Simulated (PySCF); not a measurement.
# The cost of calculations on C6H5Li

C6H5Li (SMILES [Li][c]1ccccc1) has 12 atoms, and is taken here as neutral and with spin multiplicity 1. A run at the CCSD/pcseg-1 level (118 basis functions) took 1.9 min in PySCF, on 1 thread of an Intel Xeon at 2.7 GHz.

Neighbour distances: C–C 1.39 to 1.41 Å, Li–C 1.96 Å, C–H 1.09 Å. Single points, run with PySCF 2.14.0. Each one ran with 1 thread of an Intel Xeon at 2.7 GHz.
- HF (def2-SVP, 118 functions; also forces): 32 s; energy −237.36144 hartree, HOMO–LUMO gap 7.72 eV, dipole 6.92 D
- B3LYP (6-31G*, 108 functions; also forces): 1.7 min; energy −239.13288 hartree, HOMO–LUMO gap 3.78 eV, dipole 6.16 D
- PBE0 (def2-SVP, 118 functions; also forces): 92 s; energy −238.66498 hartree, HOMO–LUMO gap 4.29 eV, dipole 6.66 D
- MP2 (6-31+G*, 136 functions; 6 frozen orbitals; also forces): 99 s; energy −238.31031 hartree, correlation energy −0.76924 hartree
- CCSD (pcseg-1, 118 functions; 6 frozen orbitals): 1.9 min; energy −238.29009 hartree, correlation energy −0.82362 hartree

No ratio to HF/def2-SVP is drawn for the higher levels, because of different settings or possibly different loads on the hosts.

The CCSD/pcseg-1 run was launched with `OMP_NUM_THREADS=1 python job.py`.

Each time is the wall time of a single run on a shared host, where other jobs can slow it. Results belong to these settings; their convergence is not shown here.
